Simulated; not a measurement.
# BH5SO3: results and run times by method

BH5SO3 (SMILES O[BH2-]O[SH+]O) has 10 atoms, and is taken here as neutral and with spin multiplicity 1. A run at the CCSD(T)/def2-SVP level (99 basis functions) took 6.9 s, on 2 threads of an Arm Neoverse V2. Every run below took under ten seconds.

Neighbour distances include: S–O 1.54 to 1.62 Å, B–O 1.43 to 1.65 Å, S–H 1.39 Å, O–H 0.96 to 0.99 Å. Single points, computed with an electronic-structure code. Hardware for each run: 2 threads of an Arm Neoverse V2.
- MP2 (def2-TZVPP, 236 functions; 9 frozen orbitals): 4.2 s; energy −650.85094 hartree, correlation energy −1.04000 hartree
- CCSD(T) (def2-SVP, 99 functions; 9 frozen orbitals): 6.9 s; energy −650.20350 hartree, correlation energy −0.87160 hartree

No ratio is drawn from the two times, since the runs differ in settings.

Another geometry was used too. Neighbour distances include: S–O 1.48 to 1.64 Å, B–O 1.41 to 1.75 Å, S–H 1.42 Å, O–H 0.96 to 0.97 Å. Single point, run with an electronic-structure code. Settings: def2-SVP (99 functions); no search from other starts. r²SCAN-D4 took 1.4 s on 2 threads of an Arm Neoverse V2. Result: energy −651.21339 hartree, HOMO–LUMO gap 5.32 eV.

The CCSD(T)/def2-SVP run was launched with `dft run input.yaml --threads 2 --pin off --max-ram 5220MiB --events-out events.jsonl --progress --plain --runs-dir runs`.

Each time is the wall time of a single run on a shared host, where other jobs can slow it. The program was a development build of December 2026, and later builds may differ in speed. Unless noted, its times include a search for a lower state from other starts. The results hold for the settings shown, and need not be converged.
